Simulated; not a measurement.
# How long does CCSD(T) take for SnSiH6O2?

SnSiH6O2 (SMILES O[SiH2][O][SnH3]) has 10 atoms, and is taken here as neutral and with spin multiplicity 1. A run at the CCSD(T)/def2-TZVPP level (238 basis functions) finished in 3.2 min, on 4 threads of an Arm Neoverse V1. Every run below took under five minutes.

Neighbour distances include: Sn–O 1.97 Å, Si–O 1.62 to 1.65 Å, Sn–H 1.70 Å, Si–H 1.48 to 1.49 Å. Single points, run with an electronic-structure code. Settings: core potential. Each run used 4 threads of an Arm Neoverse V1.

| Method | Basis | Energy (hartree) | Correlation energy (hartree) | HOMO–LUMO gap (eV) | Dipole (D) | Wall time | Notes |
| --- | --- | --- | --- | --- | --- | --- | --- |
| LDA | def2-TZVPP (238 functions) | −655.39587 | – | 5.29 | – | 1.3 s |  |
| BLYP-D4 | def2-TZVPP (238 functions) | −657.94058 | – | 5.48 | – | 2.4 s |  |
| B97M-V | def2-TZVPP (238 functions) | −657.90494 | – | 6.05 | – | 10 s |  |
| r²SCAN-D4 | def2-TZVPP (238 functions) | −657.99859 | – | 6.18 | 1.99 | 5.5 s | also forces |
| HSE06-D4 | def2-TZVPP (238 functions) | −657.72217 | – | 6.92 | – | 3.3 s |  |
| PBE0-D4 | def2-TZVPP (238 functions) | −657.73820 | – | 7.69 | – | 3.2 s |  |
| ωB97X-V | def2-TZVPP (238 functions) | −657.90427 | – | 11.95 | – | 8.5 s |  |
| PBE-QIDH | def2-TZVPP (238 functions) | −657.43850 | – | – | – | 6.0 s | 11 frozen orbitals |
| MP2 | def2-QZVPP (446 functions) | −656.90228 | −1.19694 | – | – | 20 s | 11 frozen orbitals |
| RPA@PBE | def2-TZVPP (238 functions) | −657.08429 | −1.46626 | – | – | 5.5 s | 11 frozen orbitals |
| CCSD(T) | def2-TZVPP (238 functions) | −656.67699 | −0.99145 | – | – | 3.2 min | 11 frozen orbitals |

On like hardware and at like settings, PBE-QIDH/def2-TZVPP took about 4.6 times as long as LDA/def2-TZVPP, RPA@PBE/def2-TZVPP about 4.2 times and CCSD(T)/def2-TZVPP about 150 times. No ratio to LDA/def2-TZVPP is drawn for r²SCAN-D4/def2-TZVPP or MP2/def2-QZVPP, since the runs differ in settings.

The CCSD(T)/def2-TZVPP run was launched with `dft run in.yaml --threads 4 --pin off --events-out ev --progress --plain --max-ram 10444MiB`.

Times are wall-clock times, each measured once on a shared host, where other jobs can slow it. The program was a development build of December 2026, and later builds may differ in speed. Unless noted, its times include a search for a lower state from other starts. Results belong to these settings; their convergence is not shown here.
